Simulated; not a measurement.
What LDA and CCSD(T) cost for C2H9InOSi

C2H9InOSi (SMILES C[C](O)([SiH3])[InH2]) has 14 atoms, and is taken here as neutral and with spin multiplicity 1. A run at the CCSD(T)/def2-SVP level (131 basis functions) took 15 s, on 4 threads of an Arm Neoverse V2. Every run below took under a minute.

Neighbour distances include: In–C 2.20 Å, Si–C 1.88 Å, C–O 1.45 Å, C–C 1.51 Å. Single points, computed with an electronic-structure code. Settings: core potential. Each run used 4 threads of an Arm Neoverse V2.

Method     Basis                       Energy (hartree)  Correlation energy (hartree)  HOMO–LUMO gap (eV)  Dipole (D)  Wall time  Notes
LDA        def2-TZVPP (311 functions)  −633.69252        –                             3.01                –           1.9 s
BLYP-D4    def2-TZVPP (311 functions)  −636.40244        –                             3.08                –           3.6 s
B97M-V     def2-TZVPP (311 functions)  −636.40456        –                             3.41                –           14 s
r²SCAN-D4  def2-TZVPP (311 functions)  −636.45212        –                             3.61                1.35        7.0 s      also forces
BHLYP-D4   def2-TZVPP (311 functions)  −636.33673        –                             6.73                –           4.7 s
HSE06-D4   def2-TZVPP (311 functions)  −636.18112        –                             4.28                –           4.7 s
PBE0-D4    def2-TZVPP (311 functions)  −636.19867        –                             5.03                –           4.9 s
B2PLYP     def2-TZVPP (311 functions)  −636.02658        –                             –                   –           8.5 s      12 frozen orbitals
MP2        def2-TZVPP (311 functions)  −635.01159        −1.01949                      –                   –           6.0 s      12 frozen orbitals
RPA@PBE    def2-TZVPP (311 functions)  −635.57649        −1.65852                      –                   –           9.5 s      12 frozen orbitals
CCSD(T)    def2-SVP (131 functions)    −634.46214        −0.76020                      –                   –           15 s       12 frozen orbitals

With matching settings and hardware, B2PLYP/def2-TZVPP took about 4.4 times as long as LDA/def2-TZVPP, MP2/def2-TZVPP about 3.1 times and RPA@PBE/def2-TZVPP about 4.9 times. No ratio to LDA/def2-TZVPP is drawn for r²SCAN-D4/def2-TZVPP or CCSD(T)/def2-SVP, since the runs differ in settings.

The CCSD(T)/def2-SVP run was launched with:
    dft run in.yaml --threads 4 --pin off --events-out ev --progress --plain --max-ram 10444MiB

Times are wall-clock times, each measured once on a shared host, where other jobs can slow it. The program was a development build of December 2026, and later builds may differ in speed. Unless noted, its times include a search for a lower state from other starts. The results hold for the settings shown, and need not be converged.
